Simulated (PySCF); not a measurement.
# C6H9O3 at 2 levels of theory: results, times and hardware

C6H9O3 (SMILES [O-]C(O)=C1CCCC1O) has 18 atoms, and is taken here with a charge of −1 and with spin multiplicity 1. An NMR calculation at the PBE0/pcSseg-1 level (198 basis functions) took 27 s in PySCF, on 1 thread of an Arm Neoverse V2. Every run below took under a minute.

Neighbour distances: C–O 1.25 to 1.43 Å, C–C 1.38 to 1.53 Å, O–H 0.96 to 0.97 Å, C–H 1.10 to 1.12 Å. NMR calculation, computed with PySCF 2.14.0 (with in-house routines). Settings: pcSseg-1 (198 functions); density fitting. PBE0 took 27 s on 1 thread of an Arm Neoverse V2. Result: mean C shielding 116.3 ppm, mean H shielding 29.05 ppm, HOMO–LUMO gap 5.12 eV.

The geometry is the same as above. Single point, run with PySCF 2.14.0 (with in-house routines). Settings: ma-def2-SVP (207 functions); density fitting. CAM-B3LYP took 17 s on 1 thread of an Arm Neoverse V2. Result: energy −459.24815 hartree, HOMO–LUMO gap 5.56 eV.

Times are wall-clock times, each measured once on a shared host, where other jobs can slow it. The results hold for the settings shown, and need not be converged.
